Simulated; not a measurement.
What PBE and CCSD(T) cost for CH8B2SSi

CH8B2SSi (SMILES BS[SiH2]BC) has 13 atoms, and is taken here as neutral and with spin multiplicity 1. A run at the CCSD(T)/def2-TZVPP level (289 basis functions) finished in 5.5 min, on 4 threads of an Arm Neoverse N1.

Neighbour distances include: Si–S 2.18 Å, B–S 1.77 Å, B–Si 2.01 Å, B–C 1.55 Å. Single points, computed with an electronic-structure code. Each run used 4 threads of an Arm Neoverse N1.

Method     Basis                       Energy (hartree)  Correlation energy (hartree)  HOMO–LUMO gap (eV)  Dipole (D)  Wall time  Notes
PBE-D4     def2-TZVPP (289 functions)  −779.90002        –                             3.47                1.84        5.5 s      also forces
r²SCAN-D4  def2-TZVPP (289 functions)  −780.25281        –                             4.00                1.90        10 s       also forces
PBE0-D4    def2-TZVPP (289 functions)  −779.98804        –                             5.53                –           6.5 s
ωB97M-V    def2-TZVPP (289 functions)  −780.25823        –                             9.53                1.97        24 s       also forces
ωB97X-V    def2-TZVPP (289 functions)  −780.24117        –                             9.94                –           17 s
B2PLYP     def2-TZVPP (289 functions)  −780.02081        –                             –                   –           12 s       13 frozen orbitals
MP2        def2-QZVPP (551 functions)  −779.18327        −0.72732                      –                   –           50 s       13 frozen orbitals
CCSD(T)    def2-TZVPP (289 functions)  −779.21333        −0.78159                      –                   –           5.5 min    13 frozen orbitals

At the same numerical settings on the same kind of machine, r²SCAN-D4/def2-TZVPP took about 1.8 times as long as PBE-D4/def2-TZVPP, and ωB97M-V/def2-TZVPP about 4.4 times. No ratio to PBE-D4/def2-TZVPP is drawn for the other higher levels, since the runs differ in settings.

The CCSD(T)/def2-TZVPP run was launched with:
    dft run in.yaml --threads 4 --pin off --events-out ev --progress --plain --max-ram 10444MiB

Times are wall-clock times, each measured once on a shared host, where other jobs can slow it. The program was a development build of December 2026, and later builds may differ in speed. Unless noted, its times include a search for a lower state from other starts. Results belong to these settings; their convergence is not shown here.
